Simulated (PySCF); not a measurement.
# What PBE and B3LYP cost for BGe2NH8

BGe2NH8 (SMILES B[N]([GeH3])[GeH3]) has 12 atoms, and is taken here as neutral and with spin multiplicity 1. An NMR calculation at the B3LYP/pcSseg-1 level (156 basis functions) needed 15 s in PySCF, on 1 thread of an Arm Neoverse V2.

Neighbour distances: Ge–N 1.87 Å, B–N 1.40 Å, Ge–H 1.53 to 1.54 Å, B–H 1.21 to 1.22 Å. NMR calculations, run with PySCF 2.14.0 (with in-house routines). Settings: pcSseg-1 (156 functions); density fitting.

| Method | Mean H shielding (ppm) | HOMO–LUMO gap (eV) | Wall time | Hardware |
| --- | --- | --- | --- | --- |
| B97-D | 26.36 | 5.88 | 20 s | 1 thread, Arm Neoverse V2 |
| PBE | 26.05 | 5.75 | 19 s | 1 thread, Arm Neoverse V2 |
| B3LYP | 26.43 | 7.48 | 15 s | 1 thread, Arm Neoverse V2 |
| PBE0 | 26.25 | 7.93 | 23 s | 1 thread, Arm Neoverse N1 |

On like hardware and at like settings, B3LYP took about 0.77 times as long as PBE. A ratio under one can come from fewer iterations or a quieter host. No ratio to PBE is drawn for PBE0, since the runs differ in hardware.

Times are wall-clock times, each measured once on a shared host, where other jobs can slow it. Results belong to these settings; their convergence is not shown here.
